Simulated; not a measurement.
# GaGeH5OF at 3 levels of theory: results, times and hardware

GaGeH5OF (SMILES [OH2+][Ga]([F])[GeH3]) has 9 atoms, and is taken here with a charge of +1 and with spin multiplicity 1. A run at the CCSD(T)/def2-SVP level (117 basis functions) took 9.3 s, on 2 threads of an Intel Xeon 6975P-C (Granite Rapids). Every run below took under ten seconds.

Neighbour distances include: Ga–Ge 2.45 Å, Ga–F 1.73 Å, Ga–O 2.01 Å, Ge–H 1.53 Å. Single points, computed with an electronic-structure code. Each one ran with 2 threads of an Intel Xeon 6975P-C (Granite Rapids).

| Method | Basis | Energy (hartree) | Correlation energy (hartree) | Wall time | Notes |
| --- | --- | --- | --- | --- | --- |
| MP2 | def2-TZVPP (228 functions) | −4176.72056 | −0.97075 | 3.9 s | 20 frozen orbitals |
| CCSD(T) | def2-SVP (117 functions) | −4175.86025 | −0.84780 | 9.3 s | 20 frozen orbitals |

No ratio is drawn from the two times, since the runs differ in settings.

Another geometry was used too. Neighbour distances include: Ga–Ge 2.52 Å, Ga–F 1.76 Å, Ga–O 2.14 Å, Ge–H 1.50 to 1.51 Å. Single point, run with an electronic-structure code. Settings: def2-SVP (117 functions); no search from other starts. r²SCAN-D4 took 1.1 s on 2 threads of an Intel Xeon 6975P-C (Granite Rapids). Result: energy −4178.99628 hartree, HOMO–LUMO gap 5.67 eV.

The CCSD(T)/def2-SVP run was launched with `dft run input.yaml --threads 2 --pin off --max-ram 4350MiB --events-out events.jsonl --progress --plain --runs-dir runs`.

Each time is the wall time of a single run on a host shared with other jobs, which makes it rough. The program was a development build of December 2026, and later builds may differ in speed. Unless noted, its times include a search for a lower state from other starts. The results hold for the settings shown, and need not be converged.
